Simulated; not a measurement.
# What HF and r²SCAN cost for ZnSi2NH7O

ZnSi2NH7O has 12 atoms, and is taken here as neutral and with spin multiplicity 3, which need not be its ground state. A run at the r²SCAN-D4/def2-SVP level (130 basis functions) needed 7.2 s, on 2 threads of an Arm Neoverse V1. Every run below took under a minute.

Neighbour distances include: Zn–O 2.19 Å, Zn–N 2.11 Å, Si–O 1.75 Å, Si–N 1.71 to 1.75 Å. Single points, run with an electronic-structure code. Settings: unrestricted. Hardware for each run: 2 threads of an Arm Neoverse V1.
- r²SCAN-D4 (def2-SVP, 130 functions; no search from other starts): 7.2 s; energy −2491.84011 hartree
- HF (STO-3G, 53 functions): 11 s; energy −2460.29945 hartree

No cost ratio is given, since the runs differ in settings. ⟨S²⟩ of the unrestricted determinant reaches 2.92, against 2.00 for a pure spin state.

The r²SCAN-D4/def2-SVP run was launched with `dft run input.yaml --threads 2 --pin off --max-ram 6090MiB --events-out events.jsonl --progress --plain --runs-dir runs`.

Times are wall-clock times, each measured once on a host shared with other jobs, which makes it rough. The program was a development build of December 2026, and later builds may differ in speed. Unless noted, its times include a search for a lower state from other starts. The results hold for the settings shown, and need not be converged.
